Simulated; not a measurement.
# The cost of calculations on B6NH7

B6NH7 has 14 atoms, and is taken here as neutral and with spin multiplicity 1. A run at the CCSD(T)/def2-SVP level (133 basis functions) took 14 s, on 4 threads of an Arm Neoverse V1, building on an earlier run. Every run below took under a minute.

Neighbour distances: B–N 1.50 to 1.78 Å, B–B 1.65 to 1.85 Å, N–H 1.02 Å, B–H 1.20 Å. Single points, run with an electronic-structure code. Settings: no search from other starts; started from an earlier run. Each run used 4 threads of an Arm Neoverse V1.

| Method | Basis | Energy (hartree) | Correlation energy (hartree) | HOMO–LUMO gap (eV) | Dipole (D) | Wall time | Notes |
| --- | --- | --- | --- | --- | --- | --- | --- |
| LDA | def2-TZVP (259 functions) | −206.03793 | – | 5.09 | – | 1.8 s |  |
| PBE-D4 | def2-TZVP (259 functions) | −207.88228 | – | 5.20 | 3.40 | 3.7 s | also forces |
| r²SCAN-D4 | def2-TZVP (259 functions) | −208.06162 | – | 5.67 | – | 6.0 s |  |
| PBE0-D4 | def2-TZVP (259 functions) | −207.92867 | – | 7.35 | – | 4.0 s |  |
| r²SCAN0-D4 | def2-TZVP (259 functions) | −208.05309 | – | 7.62 | – | 6.5 s |  |
| ωB97M-V | def2-TZVP (259 functions) | −208.08313 | – | 11.12 | – | 13 s |  |
| MP2 | def2-TZVP (259 functions) | −207.55818 | −0.86171 | – | – | 4.2 s | 7 frozen orbitals |
| CCSD(T) | def2-SVP (133 functions) | −207.29605 | −0.81422 | – | – | 14 s | 7 frozen orbitals |

No ratio to PBE-D4/def2-TZVP is drawn for the higher levels, since the runs differ in settings.

The CCSD(T)/def2-SVP run was launched with `dft run in.yaml --threads 4 --pin off --events-out ev --progress --plain --max-ram 4787MiB`.

Each time is the wall time of a single run on a shared host, where other jobs can slow it. The program was a development build of December 2026, and later builds may differ in speed. The results hold for the settings shown, and need not be converged.
